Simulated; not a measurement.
What PBE and CCSD(T) cost for TiH2O2F2

TiH2O2F2 has 7 atoms, and is taken here with a charge of +1 and with spin multiplicity 2. A run at the CCSD(T)/def2-TZVPP level (216 basis functions) took 10 s, on one NVIDIA H100 GPU and 2 threads of an AMD EPYC 7R13 (Zen 3). Every run below took under five minutes.

Neighbour distances: Ti–F 1.76 Å, Ti–O 1.78 Å, O–H 0.96 Å. Single points, computed with an electronic-structure code. Settings: unrestricted.

Method     Basis                       Energy (hartree)  Correlation energy (hartree)  Wall time  Hardware                                            Notes
PBE-D4     def2-TZVPP (216 functions)  −1200.26709       –                             62 s       2 threads, AMD EPYC 7R13 (Zen 3)
r²SCAN-D4  def2-TZVPP (216 functions)  −1200.63426       –                             2.6 min    2 threads, AMD EPYC 7R13 (Zen 3)
B3LYP-D4   def2-TZVPP (216 functions)  −1200.81762       –                             48 s       2 threads, AMD EPYC 7R13 (Zen 3)
PBE0-D4    def2-TZVPP (216 functions)  −1200.23744       –                             29 s       2 threads, AMD EPYC 7R13 (Zen 3)
ωB97M-V    def2-TZVPP (216 functions)  −1200.62279       –                             87 s       2 threads, AMD EPYC 7R13 (Zen 3)
B2PLYP     def2-TZVPP (216 functions)  −1200.42667       –                             41 s       2 threads, AMD EPYC 7R13 (Zen 3)                    9 frozen orbitals
MP2        def2-QZVPP (381 functions)  −1199.68327       −1.47895                      23 s       1 × NVIDIA H100 + 2 threads, AMD EPYC 7R13 (Zen 3)  9 frozen orbitals
CCSD(T)    def2-TZVPP (216 functions)  −1199.59908       −1.42681                      10 s       1 × NVIDIA H100 + 2 threads, AMD EPYC 7R13 (Zen 3)  9 frozen orbitals

No ratio to PBE-D4/def2-TZVPP is drawn for the higher levels, because of different hardware or settings or searches for a lower state. A busy host probably lengthened several of these runs.

The CCSD(T)/def2-TZVPP run was launched with:
    dft run in.yaml --threads 2 --pin off --events-out ev --progress --plain --max-ram 22528MiB --backend cuda --devices 0, --max-vram 18GiB

Each time is the wall time of a single run on a shared host, where other jobs can slow it. Other jobs may have used the GPU too. The times of the program are those of a development build of December 2026. Unless noted, its times include a search for a lower state from other starts. Results belong to these settings; their convergence is not shown here.
